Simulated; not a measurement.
How long does r²SCAN take for C3H2Si?

C3H2Si has 6 atoms, and is taken here as neutral and with spin multiplicity 1. A run at the r²SCAN-D4/def2-SVP level (70 basis functions) needed 1.8 s, on 2 threads of an Intel Xeon at 2.5 GHz (Skylake/Cascade Lake). Every run below took under ten seconds.

Neighbour distances: Si–C 1.86 to 1.94 Å, C–C 1.34 to 1.85 Å, C–H 1.07 to 1.09 Å. Single points, run with an electronic-structure code. Each run used 2 threads of an Intel Xeon at 2.5 GHz (Skylake/Cascade Lake).

Method     Basis                    Energy (hartree)  Wall time  Notes
r²SCAN-D4  def2-SVP (70 functions)  −404.55347        1.8 s      no search from other starts
HF         STO-3G (26 functions)    −398.74013        0.25 s

No cost ratio is given, since the runs differ in settings.

The r²SCAN-D4/def2-SVP run was launched with:
    dft run input.yaml --threads 2 --pin off --max-ram 4350MiB --events-out events.jsonl --progress --plain --runs-dir runs

Times are wall-clock times, each measured once on a host shared with other jobs, which makes it rough. The program was a development build of December 2026, and later builds may differ in speed. Unless noted, its times include a search for a lower state from other starts. Results belong to these settings; their convergence is not shown here.
